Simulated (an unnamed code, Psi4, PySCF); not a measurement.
# MgO: results and run times by method

MgO (SMILES [O]=[Mg]) has 2 atoms, and is taken here as neutral and with spin multiplicity 3, which need not be its ground state. A run at the CCSD(T)/aug-cc-pVTZ level (96 basis functions) took 20 s in the unnamed code, on 1 thread of an Arm Neoverse V2.

Neighbour distances: Mg–O 1.73 Å. Single points, computed with the unnamed code. Settings: unrestricted.

| Method | Basis | Energy (hartree) | Correlation energy (hartree) | Wall time | Hardware | Notes |
| --- | --- | --- | --- | --- | --- | --- |
| BLYP | aug-cc-pVTZ (96 functions) | −275.24969 | – | 13 s | 1 thread, Arm Neoverse V2 |  |
| PBE | aug-cc-pVTZ (96 functions) | −275.04368 | – | 11 s | 1 thread, Arm Neoverse V2 |  |
| r²SCAN | aug-cc-pVTZ (96 functions) | −275.18829 | – | 20 s | 1 thread, Arm Neoverse V2 |  |
| HF | aug-cc-pVTZ (96 functions) | −274.47005 | – | 2.8 s | 1 thread, Arm Neoverse V2 |  |
| HSE06 | aug-cc-pVTZ (96 functions) | −275.05484 | – | 10 s | 1 thread, Arm Neoverse V2 |  |
| PBE0 | aug-cc-pVTZ (96 functions) | −275.06376 | – | 9.3 s | 1 thread, Arm Neoverse V2 |  |
| ωB97M-V | aug-cc-pVTZ (96 functions) | −275.21447 | – | 74 s | 1 thread, Arm Neoverse V2 |  |
| PBE-QIDH | aug-cc-pVTZ (96 functions) | −274.97081 | – | 9.9 s | 1 thread, Arm Neoverse V2 | 2 frozen orbitals |
| MP2 | aug-cc-pVTZ (96 functions) | −274.70462 | −0.23456 | 5.1 s | 1 thread, Arm Neoverse V2 | 2 frozen orbitals |
| RPA@PBE | aug-cc-pVTZ (96 functions) | −274.86656 | −0.41772 | 16 s | 1 thread, Arm Neoverse V2 | 2 frozen orbitals |
| CCSD(T) | aug-cc-pVTZ (96 functions) | −274.72535 | −0.25530 | 20 s | 1 thread, Arm Neoverse V2 | 2 frozen orbitals |
| CCSDT | STO-3G (14 functions) | −270.90934 | −0.04491 | 0.99 s | 1 thread, Intel Xeon Platinum 8488C (Sapphire Rapids) | 2 frozen orbitals |
| CCSDT(Q) | STO-3G (14 functions) | −270.90944 | −0.04501 | 2.6 s | 1 thread, Intel Xeon Platinum 8488C (Sapphire Rapids) | 2 frozen orbitals |
| full CI | STO-3G (14 functions) | −270.90937 | – | 0.70 s | 1 thread, Intel Xeon Platinum 8488C (Sapphire Rapids) | 2 frozen orbitals |

No ratio to PBE/aug-cc-pVTZ is drawn for the higher levels, because of different hardware or settings or searches for a lower state. MP2/aug-cc-pVTZ gives 92 % of the correlation energy of CCSD(T)/aug-cc-pVTZ.

Neighbour distances at the start: Mg–O 1.88 Å. Geometry optimisations, computed with the unnamed code. Settings: unrestricted.

| Method | Basis | Energy (hartree) | Correlation energy (hartree) | Dipole (D) | Wall time | Hardware | Notes |
| --- | --- | --- | --- | --- | --- | --- | --- |
| PBE-D4 | def2-TZVPP (63 functions) | −275.04946 | – | 2.92 | 8.4 s | 1 thread, Intel Xeon Platinum 8375C (Ice Lake) |  |
| r²SCAN-D4 | def2-TZVPP (63 functions) | −275.19123 | – | 3.06 | 9.4 s | 1 thread, Intel Xeon Platinum 8375C (Ice Lake) |  |
| B3LYP-D4 | def2-TZVPP (63 functions) | −275.27606 | – | 3.17 | 4.8 s | 1 thread, Intel Xeon Platinum 8375C (Ice Lake) |  |
| B2PLYP | def2-TZVPP (63 functions) | −275.14046 | – | – | 16 s | 1 thread, Intel Xeon Platinum 8375C (Ice Lake) | 2 frozen orbitals |
| MP2 | def2-TZVPP (63 functions) | −274.83788 | −0.36748 | – | 8.3 s | 1 thread, Intel Xeon Platinum 8375C (Ice Lake) | 2 frozen orbitals |
| CCSD(T) | cc-pV(T+d)Z | −274.75341 | −0.27883 | – | 39 s | 4 threads, Intel Xeon Platinum 8375C (Ice Lake) | 2 frozen orbitals |

No ratio to PBE-D4/def2-TZVPP is drawn for the higher levels, because of different hardware or settings or possibly different numbers of steps.

Neighbour distances: Mg–O 1.73 Å. Single points, computed with Psi4 1.11. Settings: aug-cc-pVTZ (96 functions); unrestricted. Hardware for each run: 1 thread of an Intel Xeon at 2.5 GHz (Skylake/Cascade Lake).

| Method | Energy (hartree) | Correlation energy (hartree) | Dipole (D) | Notes |
| --- | --- | --- | --- | --- |
| BLYP | −275.24969 | – | 2.58 | also forces |
| r²SCAN | −275.18830 | – | 2.60 | also forces |
| HF | −274.47005 | – | 2.71 | also forces |
| M06-2X | −275.20429 | – | 2.85 | also forces |
| B2PLYP | −275.09930 | – | – | 2 frozen orbitals; density fitting for correlation |
| MP2 | −274.70462 | −0.23456 | – | 2 frozen orbitals |
| MP3 | −274.71420 | −0.24415 | – | 2 frozen orbitals |
| CCSD(T) | −274.72535 | −0.25530 | – | 2 frozen orbitals |

MP2 gives 92 % of the correlation energy of CCSD(T).

The geometry is the same as just above. Single points, computed with PySCF 2.14.0. Settings: aug-cc-pVTZ (96 functions); unrestricted.

| Method | Energy (hartree) | Correlation energy (hartree) | Dipole (D) | Hardware | Notes |
| --- | --- | --- | --- | --- | --- |
| PBE | −275.04369 | – | 2.48 | 1 thread, Intel Xeon Platinum 8259CL (Cascade Lake) |  |
| M06-L | −275.22114 | – | 2.37 | 1 thread, Intel Xeon Platinum 8259CL (Cascade Lake) |  |
| B3LYP | −275.27130 | – | 2.72 | 1 thread, Intel Xeon Platinum 8259CL (Cascade Lake) |  |
| B2PLYP | −275.09931 | – | – | 1 thread, Arm Neoverse V1 | 2 frozen orbitals |
| CCSD(T) | −274.72541 | −0.25536 | – | 1 thread, Intel Xeon Platinum 8259CL (Cascade Lake) | 2 frozen orbitals |

The CCSD(T)/aug-cc-pVTZ (unnamed code) run was launched with `dft run molecule.yaml --threads 1 --pin off --max-ram 3480MiB --events-out events.jsonl --progress --plain --runs-dir runs`.

Each time is the wall time of a single run on a shared host, where other jobs can slow it. The times of the unnamed code are those of a development build of December 2026. Unless noted, its times include a search for a lower state from other starts. The results hold for the settings shown, and need not be converged.
